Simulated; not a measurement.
# Timings for CH6FInOSi: PBE, CCSD(T) and more

CH6FInOSi (SMILES O[CH2][In]([F])[SiH3]) has 11 atoms, and is taken here as neutral and with spin multiplicity 1. A run at the CCSD(T)/def2-TZVPP level (269 basis functions) took 5.1 min, on 4 threads of an Arm Neoverse V2. Every run below took under ten minutes.

Neighbour distances include: In–Si 2.57 Å, In–F 1.98 Å, In–C 2.18 Å, C–O 1.41 Å. Single points, run with an electronic-structure code. Settings: core potential. Hardware for each run: 4 threads of an Arm Neoverse V2.

| Method | Basis | Energy (hartree) | Correlation energy (hartree) | HOMO–LUMO gap (eV) | Dipole (D) | Wall time | Notes |
| --- | --- | --- | --- | --- | --- | --- | --- |
| PBE-D4 | def2-TZVPP (269 functions) | −696.15232 | – | 3.11 | 3.19 | 2.7 s | also forces |
| r²SCAN-D4 | def2-TZVPP (269 functions) | −696.46664 | – | 3.49 | 3.25 | 5.5 s | also forces |
| PBE0-D4 | def2-TZVPP (269 functions) | −696.18103 | – | 4.99 | – | 3.3 s |  |
| ωB97M-V | def2-TZVPP (269 functions) | −696.37073 | – | 8.59 | 3.24 | 12 s | also forces |
| ωB97X-V | def2-TZVPP (269 functions) | −696.38537 | – | 8.97 | – | 8.5 s |  |
| B2PLYP | def2-TZVPP (269 functions) | −696.04718 | – | – | – | 6.0 s | 12 frozen orbitals |
| MP2 | def2-QZVPP (503 functions) | −695.26972 | −1.33572 | – | – | 20 s | 12 frozen orbitals |
| CCSD(T) | def2-TZVPP (269 functions) | −695.06150 | −1.14830 | – | – | 5.1 min | 12 frozen orbitals |

At the same numerical settings on the same kind of machine, r²SCAN-D4/def2-TZVPP took about 2.1 times as long as PBE-D4/def2-TZVPP, and ωB97M-V/def2-TZVPP about 4.5 times. No ratio to PBE-D4/def2-TZVPP is drawn for the other higher levels, since the runs differ in settings.

The CCSD(T)/def2-TZVPP run was launched with `dft run in.yaml --threads 4 --pin off --events-out ev --progress --plain --max-ram 10444MiB`.

Each time is the wall time of a single run on a shared host, where other jobs can slow it. The times of the program are those of a development build of December 2026. Unless noted, its times include a search for a lower state from other starts. The results hold for the settings shown, and need not be converged.
